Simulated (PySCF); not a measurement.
# How long does B3LYP take for C4H7NSi?

C4H7NSi (SMILES C#CC[SiH2]N=C) has 13 atoms, and is taken here as neutral and with spin multiplicity 1. An NMR calculation at the B3LYP/pcSseg-1 level (144 basis functions) took 17 s in PySCF, on 1 thread of an Arm Neoverse V1.

Neighbour distances include: Si–N 1.75 Å, Si–C 1.89 Å, C–N 1.26 Å, C–C 1.21 to 1.45 Å. NMR calculations, run with PySCF 2.14.0 (with in-house routines). Settings: pcSseg-1 (144 functions); density fitting. Hardware for each run: 1 thread of an Arm Neoverse V1.
- KT2: 23 s; mean C shielding 105.5 ppm, mean H shielding 26.54 ppm, HOMO–LUMO gap 3.92 eV
- PBE: 20 s; mean C shielding 96.8 ppm, mean H shielding 26.51 ppm, HOMO–LUMO gap 3.71 eV
- B3LYP: 17 s; mean C shielding 95.9 ppm, mean H shielding 26.86 ppm, HOMO–LUMO gap 5.79 eV
- PBE0: 16 s; mean C shielding 99.7 ppm, mean H shielding 26.67 ppm, HOMO–LUMO gap 6.25 eV
- mPW1PW91: 15 s; mean C shielding 99.1 ppm, mean H shielding 26.74 ppm, HOMO–LUMO gap 6.28 eV

With matching settings and hardware, mPW1PW91 took about 0.73 times as long as PBE. A ratio under one can come from fewer iterations or a quieter host. No ratio to PBE is drawn for B3LYP or PBE0, because of possibly different loads on the hosts.

Times are wall-clock times, each measured once on a shared host, where other jobs can slow it. Results belong to these settings; their convergence is not shown here.
